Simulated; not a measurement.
What PBE and HSE06 cost for Ba8Hf8ZnO24

The system is a supercell of composition Ba8Hf8ZnO24. A run at the HSE06 level (41 atoms, 1×1×1 shifted k mesh) finished in 3.2 min, on 7 threads of an Arm Neoverse V2. Every run below took under five minutes.

Cell: 41 atoms, edges of 8.315 Å, angles of 90°, 14.02 Å³ per atom. Single points with forces, populations and analysis of states, run with an electronic-structure code. Settings: a 1×1×1 shifted k mesh; no spin polarisation; symmetry off.

Method  Basis        Gap (eV)  Largest force (eV/Å)  Wall time  Hardware
PBE     PAW, 420 eV  1.90      0.127                 35 s       1 × NVIDIA H100 + 2 threads, AMD EPYC 7R13 (Zen 3)
r²SCAN  PAW, 500 eV  2.14      0.322                 31 s       1 × NVIDIA H100 + 2 threads, AMD EPYC 7R13 (Zen 3)
HSE06   PAW, 420 eV  2.76      0.224                 3.2 min    7 threads, Arm Neoverse V2
PBE0    PAW, 420 eV  3.51      0.223                 78 s       1 × NVIDIA H100 + 2 threads, AMD EPYC 7R13 (Zen 3)

No ratio to PBE is drawn for r²SCAN, HSE06 or PBE0, because of different hardware or settings or a GPU on a shared host. The gap is 0.86 eV wider with HSE06 than with PBE.

The HSE06 run was launched with:
    dft run in.yaml --threads 7 --pin off --max-ram 13300MiB --runs-dir r --events-out ev --progress --plain

Each time is the wall time of a single run on a host shared with other jobs, which makes it rough. Other jobs may have used the GPU too. The program was a development build of December 2026, and later builds may differ in speed. Gaps lie between the cell's highest filled and lowest empty level on the k mesh. The 1×1×1 mesh is coarse, and a denser one would cost more. The results hold for the settings shown, and need not be converged.
